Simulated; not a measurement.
# What PBE and r²SCAN cost for Cu2SO5

The system is a crystal of composition Cu2SO5. A relaxation of cell and atoms at the r²SCAN level (16 atoms, 4×4×3 k mesh) took 86 s, on 6 threads of an Intel Xeon Platinum 8375C (Ice Lake). Every run below took under five minutes.

Starting cell: 16 atoms, space group C2/m, edges of 5.651, 5.651 and 7.639 Å, angles of 116.3°, 116.3° and 68°, 11.94 Å³ per atom. Relaxations of cell and atoms, computed with an electronic-structure code.
- PBE (plane waves to 420 eV with PAW; 4×4×4 mesh; spin-polarised; also populations): 90 s on 8 threads of an Intel Xeon 6975P-C (Granite Rapids); relaxed volume 12.60 Å³/atom, no gap
- r²SCAN (plane waves to 500 eV with PAW (an earlier set); 4×4×3 mesh; no spin polarisation): 86 s on 6 threads of an Intel Xeon Platinum 8375C (Ice Lake); relaxed volume 11.97 Å³/atom, no gap

No ratio is drawn from the two times, since the runs differ in hardware and settings.

The r²SCAN run was launched with `dft run input.yaml --threads 6 --pin off --max-ram 14336MiB --backend cpu --events-out ev --progress --plain --runs-dir out`.

Times are wall-clock times, each measured once on a shared host, where other jobs can slow it. The program was a development build of December 2026, and later builds may differ in speed. With spin, its times can include a search for a lower state. Some runs may not have reached the lowest state. Results belong to these settings; their convergence is not shown here.
